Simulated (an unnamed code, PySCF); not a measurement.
# Timings for C3H8SeSi: CCSD(T) and more

C3H8SeSi (SMILES C=C(C)[SiH2][SeH]) has 13 atoms, and is taken here as neutral and with spin multiplicity 1. A run at the CCSD(T)/def2-SVP level (132 basis functions) needed 17 s in the unnamed code, on 4 threads of an Arm Neoverse V1.

Neighbour distances include: Si–Se 2.28 Å, Si–C 1.88 Å, C–C 1.34 to 1.50 Å, Se–H 1.47 Å. NMR calculations, computed with PySCF 2.14.0 (with in-house routines). Settings: pcSseg-1 (156 functions); density fitting. Each run used 1 thread of an Intel Xeon Platinum 8488C (Sapphire Rapids).
- BLYP: mean C shielding 71.0 ppm, mean H shielding 27.88 ppm, HOMO–LUMO gap 4.50 eV
- PBE: mean C shielding 76.0 ppm, mean H shielding 27.61 ppm, HOMO–LUMO gap 4.54 eV
- B3LYP: mean C shielding 74.2 ppm, mean H shielding 27.90 ppm, HOMO–LUMO gap 6.22 eV

Another geometry was used too. Neighbour distances include: Si–Se 2.30 Å, Si–C 1.89 Å, C–C 1.35 to 1.51 Å, Se–H 1.49 Å. Single points, computed with the unnamed code. Each one ran with 4 threads of an Arm Neoverse V1.
- MP2 (def2-TZVPP, 295 functions; 17 frozen orbitals): 9.3 s; energy −2808.00241 hartree, correlation energy −0.90221 hartree
- CCSD(T) (def2-SVP, 132 functions; 17 frozen orbitals): 17 s; energy −2807.40588 hartree, correlation energy −0.83424 hartree

No cost ratio is given, since the runs differ in settings.

Another geometry was used too. Neighbour distances include: Si–Se 2.29 Å, Si–C 1.89 Å, C–C 1.33 to 1.50 Å, Se–H 1.43 Å. Single point, run with the unnamed code. Settings: def2-SVP (132 functions); no search from other starts. r²SCAN-D4 took 1.9 s on 4 threads of an Arm Neoverse V1. Result: energy −2809.60351 hartree.

The CCSD(T)/def2-SVP run was launched with `dft run input.yaml --threads 4 --pin off --max-ram 7830MiB --events-out events.jsonl --progress --plain --runs-dir runs`.

Each time is the wall time of a single run on a host shared with other jobs, which makes it rough. The times of the unnamed code are those of a development build of December 2026. Unless noted, its times include a search for a lower state from other starts. The results hold for the settings shown, and need not be converged.
